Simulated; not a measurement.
# The cost of calculations on C2H3B

C2H3B has 6 atoms, and is taken here as neutral and with spin multiplicity 1. A run at the CCSD(T)/def2-TZVPP level (135 basis functions) took 6.5 s, on 2 threads of an Arm Neoverse V1. Every run below took under ten seconds.

Neighbour distances: C–C 1.31 Å, B–C 1.36 Å, C–H 1.09 Å, B–H 1.17 Å. Single points, run with an electronic-structure code. Settings: def2-TZVPP (135 functions). Each run used 2 threads of an Arm Neoverse V1.
- PBE-D4: 0.90 s; energy −102.64289 hartree
- r²SCAN-D4: 1.9 s; energy −102.72116 hartree
- B3LYP-D4: 1.1 s; energy −102.80751 hartree
- PBE0-D4: 1.0 s; energy −102.65255 hartree, HOMO–LUMO gap 3.71 eV
- ωB97M-V: 3.5 s; energy −102.73809 hartree
- CCSD(T) (3 frozen orbitals): 6.5 s; energy −102.54236 hartree, correlation energy −0.44881 hartree

With matching settings and hardware, ωB97M-V took about 1.9 times as long as r²SCAN-D4, and CCSD(T) about 3.5 times.

The CCSD(T) run was launched with `dft run in.yaml --threads 2 --pin off --events-out ev --progress --plain --max-ram 4352MiB`.

Each time is the wall time of a single run on a host shared with other jobs, which makes it rough. The times of the program are those of a development build of December 2026. Unless noted, its times include a search for a lower state from other starts. Results belong to these settings; their convergence is not shown here.
